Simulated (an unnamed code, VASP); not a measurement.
# BeCo at 4 levels of theory: results, times and hardware

The system is a crystal of composition BeCo. A run at the HSE06 level (2 atoms, 6×6×6 k mesh) needed 19 min in VASP, with 1 MPI rank on an Intel Xeon Platinum 8559C (Emerald Rapids).

Cell: 2 atoms, space group Pm-3m, edges of 2.606 Å, angles of 90°, 8.85 Å³ per atom. Single points with populations, computed with VASP 6.6.1. Settings: plane waves to 520 eV with PAW (Be, Co); spin-polarised.
- PBE (8×8×8 mesh): 13 s with 1 MPI rank on an Intel Xeon 6975P-C (Granite Rapids); no gap, pressure −3.0 GPa, net moment 0.40 μB
- r²SCAN (8×8×8 mesh; also fields on a grid): 52 s with 1 MPI rank on an Intel Xeon; no gap, pressure −6.8 GPa, net moment 0.53 μB
- HSE06 (6×6×6 mesh): 19 min with 1 MPI rank on an Intel Xeon Platinum 8559C (Emerald Rapids); no gap, pressure −8.9 GPa, net moment 0.35 μB
- PBE0 (6×6×6 mesh; also fields on a grid): 22 min with 1 MPI rank on an AMD EPYC 9R14 (Zen 4); no gap, pressure −11.4 GPa, net moment 0.34 μB

No ratio to PBE is drawn for r²SCAN, HSE06 or PBE0, since the runs differ in hardware and settings. The times of r²SCAN, HSE06 and PBE0 include a first step with PBE, which took 11 s, 4.7 s and 6.8 s.

The starting cell is the same as above. Relaxations of cell and atoms, computed with the unnamed code. Further output: populations. Settings: spin-polarised. Each run used 1 thread of an Arm Neoverse V2.
- PBE (plane waves to 420 eV with PAW; 22×22×22 mesh): relaxed volume 8.71 Å³/atom, no gap, net moment 0.38 μB
- r²SCAN (plane waves to 500 eV with PAW; 16×16×16 mesh): relaxed volume 8.52 Å³/atom, no gap, net moment 0.45 μB

Each step of the HSE06 run was launched with `mpirun -np 1 vasp_std > vasp.out`.

Each time is the wall time of a single run on a shared host, where other jobs can slow it. The unnamed code was a development build of December 2026. Some runs may not have reached the lowest state. Results belong to these settings; their convergence is not shown here.
